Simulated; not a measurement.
# The cost of calculations on EuIrSn2

The system is a periodic cell of composition EuIrSn2. A run at the r²SCAN level (24 atoms, 3×3×3 k mesh) needed 3.4 min, on 8 threads of an Arm Neoverse V1. Every run below took under ten minutes.

Cell: 24 atoms, space group Cmcm, edges of 8.669, 8.669 and 8.799 Å, angles of 67.5°, 67.5° and 80.4°, 23.50 Å³ per atom. Single point with forces, stress and populations, computed with an electronic-structure code. Settings: plane waves to 420 eV with PAW; a 4×4×4 k mesh; spin-polarised. PBE took 5.1 min on 8 threads of an Arm Neoverse N1. Result: no gap, pressure 0.0 GPa, largest force 0.017 eV/Å, net moment 41.37 μB.

Another cell: 24 atoms, space group Cmcm, edges of 8.644, 8.644 and 8.721 Å, angles of 67.5°, 67.5° and 80.9°, 23.17 Å³ per atom. Single point with forces, stress, populations and fields on a grid, computed with an electronic-structure code. Settings: plane waves to 500 eV with PAW; a 3×3×3 k mesh; spin-polarised. r²SCAN took 3.4 min on 8 threads of an Arm Neoverse V1. Result: no gap, pressure 0.0 GPa, largest force 0.056 eV/Å, net moment 41.72 μB.

The r²SCAN run was launched with `dft run input.yaml --threads 8 --pin off --max-ram 14336MiB --backend cpu --events-out ev --progress --plain --runs-dir out`.

Each time is the wall time of a single run on a host shared with other jobs, which makes it rough. The program was a development build of December 2026, and later builds may differ in speed. Some runs may not have reached the lowest state. Results belong to these settings; their convergence is not shown here.
